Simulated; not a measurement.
Timings for C2H6O2SSi: PBE, CCSD(T) and more

C2H6O2SSi (SMILES CC(=S)O[SiH2]O) has 12 atoms, and is taken here as neutral and with spin multiplicity 1. A run at the CCSD(T)/def2-TZVPP level (292 basis functions) took 3.6 s, on one NVIDIA H100 GPU and 2 threads of an AMD EPYC 7R13 (Zen 3). Every run below took under ten seconds.

Neighbour distances include: C–S 1.62 Å, Si–O 1.63 to 1.66 Å, C–O 1.34 Å, C–C 1.49 Å. Single points, computed with an electronic-structure code. Hardware for each run: one NVIDIA H100 GPU and 2 threads of an AMD EPYC 7R13 (Zen 3).

Method     Basis                       Energy (hartree)  Correlation energy (hartree)  HOMO–LUMO gap (eV)  Dipole (D)  Wall time  Notes
PBE-D4     def2-TZVPP (292 functions)  −917.57790        –                             2.74                3.26        1.9 s      also forces
r²SCAN-D4  def2-TZVPP (292 functions)  −917.98556        –                             3.12                3.40        2.5 s      also forces
PBE0-D4    def2-TZVPP (292 functions)  −917.64418        –                             4.89                –           2.8 s
ωB97M-V    def2-TZVPP (292 functions)  −918.03254        –                             9.21                3.27        4.8 s      also forces
ωB97X-V    def2-TZVPP (292 functions)  −917.97359        –                             9.44                –           4.5 s
B2PLYP     def2-TZVPP (292 functions)  −917.74282        –                             –                   –           2.5 s      14 frozen orbitals
MP2        def2-QZVPP (548 functions)  −916.83542        −1.17971                      –                   –           3.5 s      14 frozen orbitals
CCSD(T)    def2-TZVPP (292 functions)  −916.80988        −1.18587                      –                   –           3.6 s      14 frozen orbitals

No ratio to PBE-D4/def2-TZVPP is drawn for the higher levels, because of different settings or a GPU on a shared host.

The CCSD(T)/def2-TZVPP run was launched with:
    dft run in.yaml --threads 2 --pin off --events-out ev --progress --plain --max-ram 22528MiB --backend cuda --devices 0, --max-vram 18GiB

Each time is the wall time of a single run on a shared host, where other jobs can slow it. Other jobs may have used the GPU too. The program was a development build of December 2026, and later builds may differ in speed. Unless noted, its times include a search for a lower state from other starts. The results hold for the settings shown, and need not be converged.
